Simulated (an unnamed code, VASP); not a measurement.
# Timings for GeSO: PBE, HSE06 and more

The system is a slab of composition GeSO. A run at the HSE06 level (3 atoms, 6×6×1 k mesh) needed 43 s in the unnamed code, on 4 threads of an Arm Neoverse V2.

Cell: 3 atoms, edges of 3.158, 3.158 and 28.653 Å, angles of 90°, 90° and 120°. Single points with forces and stress, computed with the unnamed code. Settings: no spin polarisation.

| Method | Basis | k mesh | Gap (eV) | Largest force (eV/Å) | Wall time | Hardware | Notes |
| --- | --- | --- | --- | --- | --- | --- | --- |
| PBE | PAW, 420 eV | 6×6×1 | 0.67 | 0.437 | 1.3 s | 4 threads, Arm Neoverse V2 |  |
| r²SCAN | PAW, 500 eV | 12×12×1 | 1.05 | 0.002 | 6.8 s | 4 threads, Arm Neoverse V2 | also bands on a path and fields on a grid |
| HSE06 | PAW, 420 eV | 6×6×1 | 1.62 | 0.236 | 43 s | 4 threads, Arm Neoverse V2 |  |
| HSE06 | PAW, 420 eV | 6×6×1 | 1.62 | 0.236 | 31 s | 1 × NVIDIA H100 + 2 threads, AMD EPYC 7R13 (Zen 3) | also bands on a path |
| PBE0 | PAW, 420 eV | 6×6×1 | 2.33 | 0.246 | 51 s | 4 threads, Arm Neoverse V2 | also bands on a path |

At the same numerical settings on the same kind of machine, HSE06 (CPU) took about 34 times as long as PBE. No ratio to PBE is drawn for r²SCAN, HSE06 (GPU) or PBE0, since the runs differ in hardware or settings. The gap is 0.95 eV wider with HSE06 (CPU) than with PBE.

The cell is the same as above. Single points with forces and stress, computed with VASP 6.6.1. Settings: plane waves to 520 eV with PAW (Ge_d, O, S); no spin polarisation.

| Method | k mesh | Gap (eV) | Largest force (eV/Å) |
| --- | --- | --- | --- |
| LDA | 12×12×1 | 0.54 | 0.104 |
| r²SCAN | 12×12×1 | 1.03 | 0.038 |
| PBE0 | 6×6×1 | 2.33 | 0.217 |

The gap is 0.49 eV wider with r²SCAN than with LDA.

The starting cell is the same as above. Relaxation of the atoms and part of the cell, computed with the unnamed code. Further output: fields on a grid. Settings: plane waves to 420 eV with PAW; a 6×6×1 k mesh; no spin polarisation. HSE06 took 2.4 min on 4 threads of an Arm Neoverse V2. Result: gap 1.63 eV.

Another structure of this composition, at the start: 3 atoms, edges of 3.191, 3.191 and 28.653 Å, angles of 90°, 90° and 120°. Relaxations of the atoms and part of the cell, run with the unnamed code. Settings: a 12×12×1 k mesh; no spin polarisation. Hardware for each run: 4 threads of an Arm Neoverse V2.

| Method | Basis | Gap (eV) | Wall time | Notes |
| --- | --- | --- | --- | --- |
| LDA | PAW, 420 eV | 0.46 | 12 s |  |
| r²SCAN | PAW, 500 eV | 1.05 | 24 s | also fields on a grid |

No cost ratio is given, since the runs differ in settings.

The HSE06 (single point, CPU) run was launched with `dft run input.yaml --threads 4 --pin off --max-ram 4608MiB --backend cpu --events-out ev --progress --plain --runs-dir out`.

Times are wall-clock times, each measured once on a shared host, where other jobs can slow it. Other jobs may have used the GPU too. The unnamed code was a development build of December 2026, and later builds may differ in speed. Gaps lie between the cell's highest filled and lowest empty level on the k mesh. The results hold for the settings shown, and need not be converged.
